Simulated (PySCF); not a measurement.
# The cost of calculations on C5H4P

C5H4P (SMILES C#CC[P-]C#C) has 10 atoms, and is taken here with a charge of −1 and with spin multiplicity 1. An NMR calculation at the PBE0/pcSseg-1 level (129 basis functions) took 11 s in PySCF, on 1 thread of an Arm Neoverse V1. Every run below took under a minute.

Neighbour distances: C–P 1.73 to 1.91 Å, C–C 1.20 to 1.43 Å, C–H 1.05 to 1.10 Å. NMR calculations with field gradients and a triplet excitation, run with PySCF 2.14.0 (with in-house routines). Settings: pcSseg-1 (129 functions); density fitting. Each run used 1 thread of an Arm Neoverse V1.
- OPBE: 16 s; mean C shielding 111.7 ppm, mean H shielding 29.18 ppm, HOMO–LUMO gap 2.70 eV
- PBE0: 11 s; mean C shielding 106.9 ppm, mean H shielding 29.40 ppm, HOMO–LUMO gap 4.45 eV

No ratio is drawn from the two times, since the runs differ in settings.

Each time is the wall time of a single run on a host shared with other jobs, which makes it rough. The results hold for the settings shown, and need not be converged.
